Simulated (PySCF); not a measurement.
# How long does PBE0 take for C5H10Be?

C5H10Be has 16 atoms, and is taken here with a charge of +2 and with spin multiplicity 1. A run at the PBE0-D3(BJ)/def2-TZVP level (234 basis functions) took 21 s in PySCF, on 1 thread of an Arm Neoverse N1.

Neighbour distances: C–C 1.38 to 1.54 Å, Be–C 1.66 to 1.89 Å, C–H 1.10 to 1.18 Å. Single points, run with PySCF 2.14.0 (with in-house routines). Settings: def2-TZVP (234 functions); density fitting. Each one ran with 1 thread of an Arm Neoverse N1.
- PBE-D3(BJ): 43 s; energy −210.30170 hartree, HOMO–LUMO gap 3.09 eV
- B97-2: 21 s; energy −210.53297 hartree, HOMO–LUMO gap 4.93 eV
- PBE0-D3(BJ): 21 s; energy −210.33741 hartree, HOMO–LUMO gap 5.11 eV

With matching settings and hardware, PBE0-D3(BJ) took about 0.48 times as long as PBE-D3(BJ). A ratio under one can come from fewer iterations or a quieter host.

Each time is the wall time of a single run on a host shared with other jobs, which makes it rough. Results belong to these settings; their convergence is not shown here.
